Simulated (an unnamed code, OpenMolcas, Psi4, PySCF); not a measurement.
The cost of calculations on CBr2F2

CBr2F2 (SMILES FC(F)(Br)Br) has 5 atoms, and is taken here as neutral and with spin multiplicity 3, which need not be its ground state. A run at the CCSD(T)/cc-pVDZ level (96 basis functions) took 3.2 min in the unnamed code, on 1 thread of an AMD EPYC 9R14 (Zen 4).

Neighbour distances: C–Br 1.93 Å, C–F 1.32 Å. Single points, run with the unnamed code. Settings: cc-pVDZ (96 functions); unrestricted. Each run used 1 thread of an AMD EPYC 9R14 (Zen 4).

Method   Energy (hartree)  Correlation energy (hartree)  Wall time  Notes
PBE      −5384.87138       –                             20 s
SVWN5    −5377.18452       –                             11 s
r²SCAN   −5385.73927       –                             42 s
HF       −5381.31232       –                             30 s
B3LYP    −5385.91111       –                             28 s
HSE06    −5385.03709       –                             32 s
PBE0     −5385.03625       –                             27 s
B2PLYP   −5384.81190       –                             59 s       21 frozen orbitals
MP2      −5382.05374       −0.74142                      37 s       21 frozen orbitals
RPA@PBE  −5382.39657       −1.15969                      32 s       21 frozen orbitals
CCSD(T)  −5382.10170       −0.78938                      3.2 min    21 frozen orbitals

No ratio to PBE is drawn for the higher levels, because of different settings or searches for a lower state. MP2 gives 94 % of the correlation energy of CCSD(T).

The geometry is the same as above. Single points, computed with Psi4 1.11. Settings: unrestricted.

Method  Basis                   Energy (hartree)  Correlation energy (hartree)  Dipole (D)  Hardware                                               Notes
PBE     cc-pVDZ (96 functions)  −5384.87138       –                             0.11        1 thread, Intel Xeon Platinum 8488C (Sapphire Rapids)  also forces
r²SCAN  cc-pVDZ (96 functions)  −5385.73962       –                             0.18        1 thread, Intel Xeon Platinum 8488C (Sapphire Rapids)  also forces
B3LYP   6-31G* (115 functions)  −5385.35264       –                             0.02        1 thread, Intel Xeon Platinum 8259CL (Cascade Lake)    Cartesian functions; also forces
B2PLYP  cc-pVDZ (96 functions)  −5384.81285       –                             –           1 thread, Intel Xeon 6975P-C (Granite Rapids)          21 frozen orbitals; density fitting for correlation
MP2     cc-pVDZ (96 functions)  −5382.06089       −0.76196                      –           1 thread, Intel Xeon Platinum 8488C (Sapphire Rapids)  21 frozen orbitals
MP3     cc-pVDZ (96 functions)  −5382.07283       −0.77390                      –           1 thread, AMD EPYC 7R43 (Zen 3)                        21 frozen orbitals
CCSD    cc-pVDZ (96 functions)  −5382.08199       −0.78306                      –           1 thread, Intel Xeon 6975P-C (Granite Rapids)          21 frozen orbitals

No ratio to PBE/cc-pVDZ is drawn for the higher levels, since the runs differ in hardware or settings. MP2/cc-pVDZ gives 97 % of the correlation energy of CCSD/cc-pVDZ.

The geometry is the same as above. Single points, computed with PySCF 2.14.0. Settings: cc-pVDZ (96 functions); unrestricted. Each run used 1 thread of an Arm Neoverse V1.

Method  Energy (hartree)  Dipole (D)  Notes
PBE     −5384.87138       0.11
r²SCAN  −5385.73926       0.18
PBE0    −5385.03625       0.26
B2PLYP  −5384.81278       –           21 frozen orbitals

The geometry is the same as above. Single points, computed with OpenMolcas 26.06. Settings: cc-pVDZ (96 functions); unrestricted. Hardware for each run: 1 thread of an Arm Neoverse V1.

Method  Energy (hartree)  Dipole (D)
PBE     −5384.87137       0.11
r²SCAN  −5385.73941       0.18
HF      −5381.29893       0.43
PBE0    −5385.03624       0.26

The CCSD(T)/cc-pVDZ run was launched with:
    dft run molecule.yaml --threads 1 --pin off --max-ram 3480MiB --events-out events.jsonl --progress --plain --runs-dir runs

Times are wall-clock times, each measured once on a host shared with other jobs, which makes it rough. The unnamed code was a development build of December 2026, and later builds may differ in speed. Unless noted, its times include a search for a lower state from other starts. Results belong to these settings; their convergence is not shown here.
